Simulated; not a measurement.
How long does CCSD(T) take for C2H3BrFNSi?

C2H3BrFNSi (SMILES F[Si]1(CBr)C=N1) has 9 atoms, and is taken here as neutral and with spin multiplicity 1. A run at the CCSD(T)/def2-TZVPP level (256 basis functions) needed 5.1 min, on 4 threads of an Arm Neoverse V1. Every run below took under ten minutes.

Neighbour distances include: C–Br 1.95 Å, Si–F 1.58 Å, Si–N 1.76 Å, Si–C 1.75 to 1.85 Å. Single points, run with an electronic-structure code. Hardware for each run: 4 threads of an Arm Neoverse V1.

Method        Basis                       Energy (hartree)  Correlation energy (hartree)  HOMO–LUMO gap (eV)  Dipole (D)  Wall time  Notes
LDA           def2-TZVPP (256 functions)  −3089.88131       –                             3.14                –           1.5 s
revPBE-D4     def2-TZVPP (256 functions)  −3096.05534       –                             3.30                –           2.5 s
B97M-V        def2-TZVPP (256 functions)  −3095.80909       –                             3.90                –           11 s
r²SCAN-D4     def2-TZVPP (256 functions)  −3096.23137       –                             3.70                1.34        6.0 s      also forces
CAM-B3LYP-D4  def2-TZVPP (256 functions)  −3096.43414       –                             8.24                –           5.0 s
HSE06-D4      def2-TZVPP (256 functions)  −3095.70763       –                             4.88                –           4.6 s
PBE0-D4       def2-TZVPP (256 functions)  −3095.72093       –                             5.67                –           4.3 s
PBE-QIDH      def2-TZVPP (256 functions)  −3095.28703       –                             –                   –           8.0 s      18 frozen orbitals
MP2           def2-QZVPP (477 functions)  −3094.44828       −1.53391                      –                   –           28 s       18 frozen orbitals
RPA@PBE       def2-TZVPP (256 functions)  −3094.54999       −1.77926                      –                   –           7.0 s      18 frozen orbitals
CCSD(T)       def2-TZVPP (256 functions)  −3094.06661       −1.22156                      –                   –           5.1 min    18 frozen orbitals

At the same numerical settings on the same kind of machine, PBE-QIDH/def2-TZVPP took about 5.3 times as long as LDA/def2-TZVPP, RPA@PBE/def2-TZVPP about 4.7 times and CCSD(T)/def2-TZVPP about 210 times. No ratio to LDA/def2-TZVPP is drawn for r²SCAN-D4/def2-TZVPP or MP2/def2-QZVPP, since the runs differ in settings.

The CCSD(T)/def2-TZVPP run was launched with:
    dft run in.yaml --threads 4 --pin off --events-out ev --progress --plain --max-ram 10444MiB

Times are wall-clock times, each measured once on a shared host, where other jobs can slow it. The times of the program are those of a development build of December 2026. Unless noted, its times include a search for a lower state from other starts. Results belong to these settings; their convergence is not shown here.
